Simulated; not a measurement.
CHGeNSb: results and run times by method

CHGeNSb (SMILES [CH]12[N]3[Ge]1[Sb]23) has 5 atoms, and is taken here as neutral and with spin multiplicity 2. A run at the r²SCAN-D4/def2-SVP level (91 basis functions) needed 1.8 s, on 2 threads of an Intel Xeon 6975P-C (Granite Rapids). Every run below took under ten seconds.

Neighbour distances include: Ge–Sb 2.62 Å, Sb–N 2.07 Å, C–Sb 2.31 Å, Ge–N 2.14 Å. Single points, computed with an electronic-structure code. Settings: unrestricted. Each run used 2 threads of an Intel Xeon 6975P-C (Granite Rapids).

Method     Basis                    Energy (hartree)  Wall time  Notes
r²SCAN-D4  def2-SVP (91 functions)  −2410.33073       1.8 s      no search from other starts; core potential
HF         STO-3G (56 functions)    −8394.73649       1.5 s

No cost ratio is given, since the runs differ in settings. ⟨S²⟩ of the unrestricted determinant reaches 0.91, against 0.75 for a pure spin state.

The r²SCAN-D4/def2-SVP run was launched with:
    dft run input.yaml --threads 2 --pin off --max-ram 4350MiB --events-out events.jsonl --progress --plain --runs-dir runs

Each time is the wall time of a single run on a host shared with other jobs, which makes it rough. The times of the program are those of a development build of December 2026. Unless noted, its times include a search for a lower state from other starts. The results hold for the settings shown, and need not be converged.
